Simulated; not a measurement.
C6H7Cl3OTi: results and run times by method

C6H7Cl3OTi has 18 atoms, and is taken here with a charge of +1 and with spin multiplicity 2. A run at the PBE0-D4/def2-TZVP level (415 basis functions) took 98 s, on 4 threads of an Arm Neoverse V2.

Neighbour distances include: Ti–Cl 2.22 Å, Ti–C 2.34 to 2.36 Å, C–O 1.41 Å, C–C 1.41 to 1.50 Å. Single points, computed with an electronic-structure code. Settings: def2-TZVP (415 functions); unrestricted; no search from other starts. Hardware for each run: 4 threads of an Arm Neoverse V2.

Method   Energy (hartree)  Wall time  Notes
PBE-D4   −2537.07539       56 s       started from an earlier run
B97M-V   −2537.62881       3.8 min    started from an earlier run
PBE0-D4  −2537.19159       98 s

No ratio to PBE-D4 is drawn for B97M-V or PBE0-D4, because of different settings or a start from an earlier run.

The PBE0-D4 run was launched with:
    dft run in.yaml --threads 4 --pin off --events-out ev --progress --plain --max-ram 6963MiB

Times are wall-clock times, each measured once on a host shared with other jobs, which makes it rough. The program was a development build of December 2026, and later builds may differ in speed. The results hold for the settings shown, and need not be converged.
